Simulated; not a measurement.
The cost of calculations on H2SeS2

H2SeS2 has 5 atoms, and is taken here as neutral and with spin multiplicity 1. A run at the CCSD(T)/def2-TZVPP level (160 basis functions) needed 29 s, on 2 threads of an Arm Neoverse V2. Every run below took under five minutes.

Neighbour distances: Se–S 2.19 Å, S–H 1.35 Å. Single points, run with an electronic-structure code. Settings: def2-TZVPP (160 functions). Hardware for each run: 2 threads of an Arm Neoverse V2.

Method     Energy (hartree)  Correlation energy (hartree)  HOMO–LUMO gap (eV)  Wall time  Notes
PBE-D4     −3198.49534       –                             –                   1.4 s
r²SCAN-D4  −3199.12275       –                             –                   3.2 s
B3LYP-D4   −3199.26667       –                             –                   1.9 s
PBE0-D4    −3198.63066       –                             5.65                2.2 s
ωB97M-V    −3199.00388       –                             –                   7.5 s
CCSD(T)    −3196.80165       −0.69219                      –                   29 s       19 frozen orbitals

On like hardware and at like settings, r²SCAN-D4 took about 2.3 times as long as PBE-D4, ωB97M-V about 5.6 times and CCSD(T) about 21 times.

Neighbour distances at the start: Se–S 2.23 Å, S–H 1.37 Å. Geometry optimisation, run with an electronic-structure code. Settings: def2-TZVP. MP2 took 74 s on 1 thread of an Arm Neoverse V1. Result: energy −3196.72061 hartree, correlation energy −0.61190 hartree.

The CCSD(T)/def2-TZVPP run was launched with:
    dft run in.yaml --threads 2 --pin off --events-out ev --progress --plain --max-ram 4352MiB

Each time is the wall time of a single run on a host shared with other jobs, which makes it rough. The program was a development build of December 2026, and later builds may differ in speed. Unless noted, its times include a search for a lower state from other starts. The results hold for the settings shown, and need not be converged.
